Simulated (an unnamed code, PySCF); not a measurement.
# The cost of calculations on C5H7NSi

C5H7NSi (SMILES [SiH3]c1ccccn1) has 14 atoms, and is taken here as neutral and with spin multiplicity 1. A run at the CCSD(T)/def2-SVP level (137 basis functions) took 58 s in the unnamed code, on 2 threads of an Intel Xeon at 2.5 GHz (Skylake/Cascade Lake).

Neighbour distances include: Si–C 1.89 Å, C–N 1.32 to 1.33 Å, C–C 1.38 to 1.39 Å, Si–H 1.46 to 1.47 Å. TDDFT calculations with polarisability, computed with PySCF 2.14.0 (with in-house routines). Settings: density fitting. Hardware for each run: 1 thread of an Arm Neoverse V2.

| Method | Basis | Lowest singlet excitation (eV) | HOMO–LUMO gap (eV) | Notes |
| --- | --- | --- | --- | --- |
| LDA | IGLO-II (209 functions) | 3.84 | 3.60 | 6 singlets and 5 triplets |
| PBE0 | def2-SVPD (200 functions) | 4.46 | 6.10 | 6 singlets and 2 triplets; also fields on a grid |

Another geometry was used too. Neighbour distances include: Si–C 1.89 Å, C–N 1.33 to 1.35 Å, C–C 1.40 to 1.41 Å, Si–H 1.49 to 1.50 Å. Single points, computed with the unnamed code. Each one ran with 2 threads of an Intel Xeon at 2.5 GHz (Skylake/Cascade Lake).

| Method | Basis | Energy (hartree) | Correlation energy (hartree) | Wall time | Notes |
| --- | --- | --- | --- | --- | --- |
| MP2 | def2-TZVPP (326 functions) | −537.99273 | −1.10710 | 38 s | 11 frozen orbitals |
| CCSD(T) | def2-SVP (137 functions) | −537.51143 | −0.99991 | 58 s | 11 frozen orbitals |

No ratio is drawn from the two times, since the runs differ in settings.

Neighbour distances include: Si–C 1.89 Å, C–N 1.32 to 1.33 Å, C–C 1.38 to 1.39 Å, Si–H 1.46 to 1.47 Å. Single point, computed with the unnamed code. Settings: def2-SVP (137 functions); no search from other starts. r²SCAN-D4 took 6.3 s on 2 threads of an Intel Xeon at 2.5 GHz (Skylake/Cascade Lake). Result: energy −538.52603 hartree, HOMO–LUMO gap 4.13 eV.

The CCSD(T)/def2-SVP run was launched with `dft run input.yaml --threads 2 --pin off --max-ram 5220MiB --events-out events.jsonl --progress --plain --runs-dir runs`.

Each time is the wall time of a single run on a host shared with other jobs, which makes it rough. The times of the unnamed code are those of a development build of December 2026. Unless noted, its times include a search for a lower state from other starts. Results belong to these settings; their convergence is not shown here.
